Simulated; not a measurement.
# What PBE and HSE06 cost for AlB3As4

The system is a crystal of composition AlB3As4. A run at the HSE06 level (8 atoms, 6×6×6 k mesh) needed 6.8 min, on 4 threads of an Arm Neoverse V2.

Cell: 8 atoms, space group R3m, edges of 11.949 Å, angles of 17°, 15.84 Å³ per atom. Single points with forces, stress and bands on a path, computed with an electronic-structure code. Settings: no spin polarisation. Each one ran with 4 threads of an Arm Neoverse V2.
- PBE (plane waves to 420 eV with PAW; 8×8×8 mesh): 12 s; gap 0.17 eV, pressure 2.0 GPa, largest force 0.207 eV/Å
- r²SCAN (plane waves to 500 eV with PAW; 8×8×8 mesh; also fields on a grid): 23 s; gap 0.42 eV, pressure 0.0 GPa, largest force 0.000 eV/Å
- HSE06 (plane waves to 420 eV with PAW; 6×6×6 mesh): 6.8 min; gap 0.80 eV, pressure −0.8 GPa, largest force 0.115 eV/Å
- PBE0 (plane waves to 420 eV with PAW; 6×6×6 mesh): 6.9 min; gap 1.47 eV, pressure −0.9 GPa, largest force 0.113 eV/Å

No ratio to PBE is drawn for r²SCAN, HSE06 or PBE0, since the runs differ in settings.

Starting cell: 8 atoms, space group R3m, edges of 12.030 Å, angles of 16.9°, 16.11 Å³ per atom. Relaxation of cell and atoms, computed with an electronic-structure code. Settings: plane waves to 500 eV with PAW; an 8×8×8 k mesh; no spin polarisation. r²SCAN took 68 s on 4 threads of an Arm Neoverse V2. Result: relaxed volume 15.84 Å³/atom, gap 0.42 eV.

The HSE06 run was launched with `dft run input.yaml --threads 4 --pin off --max-ram 6451MiB --backend cpu --events-out ev --progress --plain --runs-dir out`.

Each time is the wall time of a single run on a host shared with other jobs, which makes it rough. The times of the program are those of a development build of December 2026. Gaps are read on the k mesh, which can miss the band edges. The results hold for the settings shown, and need not be converged.
